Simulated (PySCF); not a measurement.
# Timings for C5H14AlN: KT2 and PBE0

C5H14AlN (SMILES C=[CH][AlH2-][N+](C)(C)C) has 21 atoms, and is taken here as neutral and with spin multiplicity 1. An NMR calculation at the PBE0/pcSseg-1 level (196 basis functions) took 34 s in PySCF, on 1 thread of an Intel Xeon 6975P-C (Granite Rapids). Every run below took under a minute.

Neighbour distances include: Al–N 2.08 Å, Al–C 1.98 Å, C–N 1.47 Å, C–C 1.34 Å. NMR calculations, run with PySCF 2.14.0 (with in-house routines). Settings: pcSseg-1 (196 functions); density fitting. Hardware for each run: 1 thread of an Intel Xeon 6975P-C (Granite Rapids).
- KT2: 37 s; mean C shielding 98.9 ppm, mean H shielding 27.67 ppm, HOMO–LUMO gap 5.08 eV
- PBE0 (also field gradients and fields on a grid): 34 s; mean C shielding 96.2 ppm, mean H shielding 27.78 ppm, HOMO–LUMO gap 7.19 eV

No ratio is drawn from the two times, since the runs differ in settings.

Each time is the wall time of a single run on a host shared with other jobs, which makes it rough. The results hold for the settings shown, and need not be converged.
